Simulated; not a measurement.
# What HF and r²SCAN cost for C3H5F3O2Si

C3H5F3O2Si (SMILES FC=C(O[SiH3])OC(F)F) has 14 atoms, and is taken here as neutral and with spin multiplicity 1. A run at the r²SCAN-D4/def2-SVP level (155 basis functions) needed 2.2 s, on 4 threads of an Arm Neoverse V1. Every run below took under ten seconds.

Neighbour distances include: Si–O 1.66 Å, C–F 1.34 to 1.35 Å, C–O 1.32 to 1.38 Å, C–C 1.33 Å. Single points, run with an electronic-structure code. Hardware for each run: 4 threads of an Arm Neoverse V1.

| Method | Basis | Energy (hartree) | Wall time | Notes |
| --- | --- | --- | --- | --- |
| r²SCAN-D4 | def2-SVP (155 functions) | −855.96318 | 2.2 s | no search from other starts |
| HF | STO-3G (54 functions) | −842.50932 | 0.24 s |  |

No ratio is drawn from the two times, since the runs differ in settings.

The r²SCAN-D4/def2-SVP run was launched with `dft run input.yaml --threads 4 --pin off --max-ram 7830MiB --events-out events.jsonl --progress --plain --runs-dir runs`.

Each time is the wall time of a single run on a shared host, where other jobs can slow it. The times of the program are those of a development build of December 2026. Unless noted, its times include a search for a lower state from other starts. The results hold for the settings shown, and need not be converged.
